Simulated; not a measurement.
How long does HSE06 take for IrP2?

The system is a crystal of composition IrP2. A run at the HSE06 level (12 atoms, 4×4×4 k mesh) took 1.7 min, on one NVIDIA H100 GPU and 2 threads of an AMD EPYC 7R13 (Zen 3). Every run below took under five minutes.

Cell: 12 atoms, space group P2_1/c, edges of 5.770, 5.806 and 5.870 Å, angles of 90°, 111.3° and 90°, 15.27 Å³ per atom. Single points with forces, stress and bands on a path, run with an electronic-structure code. Settings: no spin polarisation. Each one ran with one NVIDIA H100 GPU and 2 threads of an AMD EPYC 7R13 (Zen 3).

Method  Basis        k mesh  Gap (eV)  Pressure (GPa)  Largest force (eV/Å)  Wall time  Notes
PBE     PAW, 420 eV  6×4×6   0.67      2.9             0.122                 14 s
r²SCAN  PAW, 500 eV  6×4×6   0.75      0.0             0.005                 13 s       also fields on a grid
HSE06   PAW, 420 eV  4×4×4   1.17      −3.4            0.082                 1.7 min    also fields on a grid
PBE0    PAW, 420 eV  4×4×4   1.82      −3.5            0.098                 2.0 min

No ratio to PBE is drawn for r²SCAN, HSE06 or PBE0, since the runs differ in settings.

Starting cell: 12 atoms, space group P2_1/c, edges of 5.792, 5.833 and 5.897 Å, angles of 90°, 111.3° and 90°, 15.47 Å³ per atom. Relaxation of cell and atoms, run with an electronic-structure code. Settings: plane waves to 500 eV with PAW; a 4×4×4 k mesh; no spin polarisation. r²SCAN took 17 s on one NVIDIA H100 GPU and 2 threads of an AMD EPYC 7R13 (Zen 3). Result: relaxed volume 15.27 Å³/atom, gap 0.75 eV.

Times are wall-clock times, each measured once on a shared host, where other jobs can slow it. Other jobs may have used the GPU too. The times of the program are those of a development build of December 2026. Gaps are read on the k mesh, which can miss the band edges. The results hold for the settings shown, and need not be converged.
